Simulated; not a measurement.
# How long does CCSD(T) take for C4H6BNO?

C4H6BNO (SMILES Bc1cc(O)c[nH]1) has 13 atoms, and is taken here as neutral and with spin multiplicity 1. A run at the CCSD(T)/def2-SVP level (128 basis functions) finished in 24 s, on 2 threads of an Intel Xeon Platinum 8259CL (Cascade Lake). Every run below took under a minute.

Neighbour distances include: C–O 1.35 Å, C–N 1.35 to 1.38 Å, C–C 1.40 to 1.41 Å, B–C 1.51 Å. Single points, computed with an electronic-structure code. Hardware for each run: 2 threads of an Intel Xeon Platinum 8259CL (Cascade Lake).

| Method | Basis | Energy (hartree) | Correlation energy (hartree) | Wall time | Notes |
| --- | --- | --- | --- | --- | --- |
| MP2 | def2-TZVPP (301 functions) | −310.22804 | −1.17748 | 14 s | 7 frozen orbitals |
| CCSD(T) | def2-SVP (128 functions) | −309.73521 | −1.03481 | 24 s | 7 frozen orbitals |

No ratio is drawn from the two times, since the runs differ in settings.

Another geometry was used too. Neighbour distances include: C–O 1.36 Å, C–N 1.35 to 1.37 Å, C–C 1.39 to 1.40 Å, B–C 1.51 Å. Single point, run with an electronic-structure code. Settings: def2-SVP (128 functions); no search from other starts. r²SCAN-D4 took 2.5 s on 2 threads of an Intel Xeon Platinum 8259CL (Cascade Lake). Result: energy −310.43364 hartree, HOMO–LUMO gap 3.29 eV.

The CCSD(T)/def2-SVP run was launched with `dft run input.yaml --threads 2 --pin off --max-ram 5220MiB --events-out events.jsonl --progress --plain --runs-dir runs`.

Times are wall-clock times, each measured once on a shared host, where other jobs can slow it. The times of the program are those of a development build of December 2026. Unless noted, its times include a search for a lower state from other starts. The results hold for the settings shown, and need not be converged.
